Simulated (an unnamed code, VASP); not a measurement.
# The cost of calculations on BiF3

The system is a crystal of composition BiF3. A run at the G₀W₀@PBE level (4 atoms, 4×4×4 k mesh) needed 56 s in the unnamed code, on 2 threads of an Arm Neoverse V2.

Cell: 4 atoms, space group Fm-3m, edges of 4.021 Å, angles of 60°, 11.49 Å³ per atom. Single points, run with the unnamed code. Settings: no spin polarisation.

| Method | Basis | k mesh | Gap (eV) | Pressure (GPa) | Wall time | Hardware | Notes |
| --- | --- | --- | --- | --- | --- | --- | --- |
| PBE | PAW, 420 eV | 8×8×8 | 4.33 | 7.5 | 0.64 s | 4 threads, Arm Neoverse V2 | also forces, stress and bands on a path |
| r²SCAN | PAW, 500 eV | 8×8×8 | 4.98 | 1.9 | 1.4 s | 4 threads, Arm Neoverse V2 | also forces, stress and bands on a path |
| HSE06 | PAW, 420 eV | 4×4×4 | 6.08 | 2.1 | 21 s | 4 threads, Intel Xeon Platinum 8259CL (Cascade Lake) | also forces, stress and bands on a path |
| HSE06 | PAW, 420 eV | 6×6×6 | 6.11 | 2.1 | 38 s | 4 threads, Arm Neoverse V2 | also forces, stress and bands on a path |
| G₀W₀@HSE06 | PAW, 420 eV | 4×4×4 | 6.68 | – | 50 s | 2 threads, Arm Neoverse V2 | 172 empty bands; screening to 140 eV; contour deformation |
| G₀W₀@LDA | PAW, 420 eV | 4×4×4 | 5.97 | – | 15 s | 2 threads, Arm Neoverse V2 | 172 empty bands; screening to 140 eV; contour deformation |
| G₀W₀@PBE | PAW, 420 eV | 4×4×4 | 5.91 | – | 56 s | 2 threads, Arm Neoverse V2 | 317 empty bands; screening to 210 eV; contour deformation |

No ratio to PBE is drawn for the higher levels, since the runs differ in hardware or settings. The 6.68 eV of G₀W₀@HSE06 is a quasiparticle gap; its starting point has 6.08 eV.

Another cell: 4 atoms, space group Fm-3m, edges of 4.091 Å, angles of 60°, 12.10 Å³ per atom. Single points, run with VASP 6.6.1. Settings: a 4×4×4 k mesh; no spin polarisation.

| Method | Basis | Gap (eV) | Pressure (GPa) | Hardware | Notes |
| --- | --- | --- | --- | --- | --- |
| PBE+U | PAW (Bi_d, F), 600 eV | 4.76 | −6.6 | 1 MPI rank, AMD EPYC 7R13 (Zen 3) | U = 8.7 eV on F |
| r²SCAN50 | PAW (Bi_d, F), 580 eV | 9.42 | −11.0 | 1 MPI rank, Intel Xeon Platinum 8559C (Emerald Rapids) |  |

Starting cell: 4 atoms, space group Fm-3m, edges of 4.075 Å, angles of 60°, 11.96 Å³ per atom. Relaxation of cell and atoms, run with the unnamed code. Further output: DOS, Bader charges, populations and fields on a grid. Settings: plane waves to 500 eV with PAW; an 8×8×8 k mesh; no spin polarisation; started from an earlier run. r²SCAN took 41 s on 2 threads of an Arm Neoverse N1. Result: relaxed volume 11.63 Å³/atom, gap 4.91 eV.

The G₀W₀@PBE run was launched with `dft run input.yaml --threads 2 --pin off --max-ram 3686MiB --backend cpu --events-out ev --progress --plain --runs-dir out`.

Each time is the wall time of a single run on a host shared with other jobs, which makes it rough. The unnamed code was a development build of December 2026, and later builds may differ in speed. Gaps are read on the k mesh, which can miss the band edges. The results hold for the settings shown, and need not be converged.
